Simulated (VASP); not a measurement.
How long does r²SCAN take for BiO4?

The system is a periodic cell of composition BiO4. A run at the r²SCAN level (5 atoms, 8×8×8 k mesh) needed 9.4 min in VASP, with 1 MPI rank on an AMD EPYC (Zen 5).

Cell: 5 atoms, edges of 4.214, 4.214 and 3.957 Å, angles of 90°, 90° and 90.3°, 14.05 Å³ per atom. Single points with forces and stress, computed with VASP 6.6.1. Settings: an 8×8×8 k mesh; no spin polarisation. Each one ran with 1 MPI rank on an AMD EPYC (Zen 5).

Method  Basis                  Gap (eV)  Pressure (GPa)  Largest force (eV/Å)  Wall time  Notes
PBE     PAW (Bi_d, O), 600 eV  none      0.3             0.290                 2.5 min    also fields on a grid
r²SCAN  PAW (Bi_d, O), 660 eV  none      −3.8            0.241                 9.4 min

No ratio is drawn from the two times, since the runs differ in settings. The time of r²SCAN includes a first step with PBE, which took 2.4 min.

Each step of the r²SCAN run was launched with:
    mpirun -np 1 vasp_std > vasp.out

Each time is the wall time of a single run on a host shared with other jobs, which makes it rough. Results belong to these settings; their convergence is not shown here.
